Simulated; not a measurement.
# What PBE and r²SCAN cost for Rb3Sr2P3

The system is a crystal of composition Rb3Sr2P3. A run at the r²SCAN level (8 atoms, 6×6×4 k mesh) finished in 81 s, on 1 thread of an Arm Neoverse V1.

Cell: 8 atoms, space group P-4m2, edges of 5.533, 5.533 and 8.806 Å, angles of 90°, 33.69 Å³ per atom. Single points with forces and stress, run with an electronic-structure code. Settings: no spin polarisation. Hardware for each run: 1 thread of an Arm Neoverse V1.
- PBE (plane waves to 420 eV with PAW; 4×4×4 mesh): 16 s; no gap, pressure 0.0 GPa, largest force 0.033 eV/Å
- r²SCAN (plane waves to 500 eV with PAW; 6×6×4 mesh): 81 s; no gap, pressure −0.4 GPa, largest force 0.007 eV/Å

No cost ratio is given, since the runs differ in settings.

The r²SCAN run was launched with `dft run input.yaml --threads 1 --pin off --max-ram 2560MiB --backend cpu --events-out ev --progress --plain --runs-dir out`.

Times are wall-clock times, each measured once on a host shared with other jobs, which makes it rough. The program was a development build of December 2026, and later builds may differ in speed. Results belong to these settings; their convergence is not shown here.
